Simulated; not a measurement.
# The cost of calculations on TiAlH4O4Cl3

TiAlH4O4Cl3 has 13 atoms, and is taken here as neutral and with spin multiplicity 1. A run at the CCSD(T)/def2-SVP level (150 basis functions) finished in 45 s, on 8 threads of an Intel Xeon Platinum 8488C (Sapphire Rapids).

Neighbour distances include: Ti–Al 2.86 Å, Al–Cl 2.11 to 2.50 Å, Ti–O 1.76 to 1.89 Å, Al–O 1.92 to 1.98 Å. The geometry comes from a search for a transition state. Single points, computed with an electronic-structure code. Each run used 8 threads of an Intel Xeon Platinum 8488C (Sapphire Rapids).

| Method | Basis | Energy (hartree) | Dipole (D) | Wall time | Notes |
| --- | --- | --- | --- | --- | --- |
| LDA | def2-TZVPP | −2766.80560 | 5.30 | 4.2 s | also forces |
| PBE-D4 | def2-TZVPP | −2775.25098 | 5.34 | 5.2 s | also forces |
| B97M-V | def2-TZVPP | −2775.73551 | 5.48 | 14 s | also forces |
| r²SCAN-D4 | def2-TZVPP | −2776.19166 | 5.55 | 8.5 s | also forces |
| B3LYP-D4 | def2-TZVPP | −2776.55996 | 5.50 | 13 s | also forces |
| PBE0-D4 | def2-TZVPP | −2775.37526 | 5.59 | 14 s | also forces |
| ωB97M-V | def2-TZVPP | −2776.22600 | 5.68 | 22 s | also forces |
| B2PLYP | def2-TZVPP | −2775.60033 | – | 14 s |  |
| MP2 | def2-TZVPP | −2773.29070 | – | 12 s |  |
| CCSD(T) | def2-SVP (150 functions) | −2771.80482 | – | 45 s |  |

On like hardware and at like settings, r²SCAN-D4/def2-TZVPP took about 1.6 times as long as PBE-D4/def2-TZVPP, and ωB97M-V/def2-TZVPP about 4.3 times. No ratio to PBE-D4/def2-TZVPP is drawn for B2PLYP/def2-TZVPP, MP2/def2-TZVPP or CCSD(T)/def2-SVP, since the runs differ in settings.

The CCSD(T)/def2-SVP run was launched with `dft run input.yaml --threads 8 --pin off --max-ram 24576MiB --backend cpu --events-out ev --progress --plain --runs-dir out`.

Times are wall-clock times, each measured once on a host shared with other jobs, which makes it rough. The program was a development build of December 2026, and later builds may differ in speed. Unless noted, its times include a search for a lower state from other starts. Results belong to these settings; their convergence is not shown here.
